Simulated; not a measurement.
# Timings for C4H11N: LDA, CCSD(T) and more

C4H11N (SMILES CCC(C)N) has 16 atoms, and is taken here as neutral and with spin multiplicity 1. A run at the CCSD(T)/def2-TZVPP level (309 basis functions) finished in 11 min, on 4 threads of an Intel Xeon Platinum 8375C (Ice Lake).

Neighbour distances: C–N 1.46 Å, C–C 1.52 to 1.53 Å, N–H 1.01 Å, C–H 1.09 to 1.10 Å. Single points, computed with an electronic-structure code. Each run used 4 threads of an Intel Xeon Platinum 8375C (Ice Lake).

| Method | Basis | Energy (hartree) | Correlation energy (hartree) | HOMO–LUMO gap (eV) | Dipole (D) | Wall time | Notes |
| --- | --- | --- | --- | --- | --- | --- | --- |
| LDA | def2-TZVPP (309 functions) | −211.91316 | – | 5.50 | – | 2.0 s |  |
| BLYP-D4 | def2-TZVPP (309 functions) | −213.78453 | – | 5.44 | – | 3.4 s |  |
| B97M-V | def2-TZVPP (309 functions) | −213.88020 | – | 6.19 | – | 11 s |  |
| r²SCAN-D4 | def2-TZVPP (309 functions) | −213.75290 | – | 6.56 | 1.22 | 6.5 s | also forces |
| BHLYP-D4 | def2-TZVPP (309 functions) | −213.75815 | – | 9.84 | – | 5.0 s |  |
| HSE06-D4 | def2-TZVPP (309 functions) | −213.61734 | – | 7.05 | – | 5.5 s |  |
| PBE0-D4 | def2-TZVPP (309 functions) | −213.63142 | – | 7.83 | – | 3.7 s |  |
| B2PLYP | def2-TZVPP (309 functions) | −213.68304 | – | – | – | 7.0 s | 5 frozen orbitals |
| MP2 | def2-QZVPP (615 functions) | −213.40540 | −0.98763 | – | – | 35 s | 5 frozen orbitals |
| RPA@PBE | def2-TZVPP (309 functions) | −213.91215 | −1.55159 | – | – | 7.0 s | 5 frozen orbitals |
| CCSD(T) | def2-TZVPP (309 functions) | −213.42741 | −1.02004 | – | – | 11 min | 5 frozen orbitals |

With matching settings and hardware, B2PLYP/def2-TZVPP took about 3.5 times as long as LDA/def2-TZVPP, RPA@PBE/def2-TZVPP about 3.5 times and CCSD(T)/def2-TZVPP about 320 times. No ratio to LDA/def2-TZVPP is drawn for r²SCAN-D4/def2-TZVPP or MP2/def2-QZVPP, since the runs differ in settings.

The CCSD(T)/def2-TZVPP run was launched with `dft run in.yaml --threads 4 --pin off --events-out ev --progress --plain --max-ram 10444MiB`.

Each time is the wall time of a single run on a shared host, where other jobs can slow it. The program was a development build of December 2026, and later builds may differ in speed. Unless noted, its times include a search for a lower state from other starts. The results hold for the settings shown, and need not be converged.
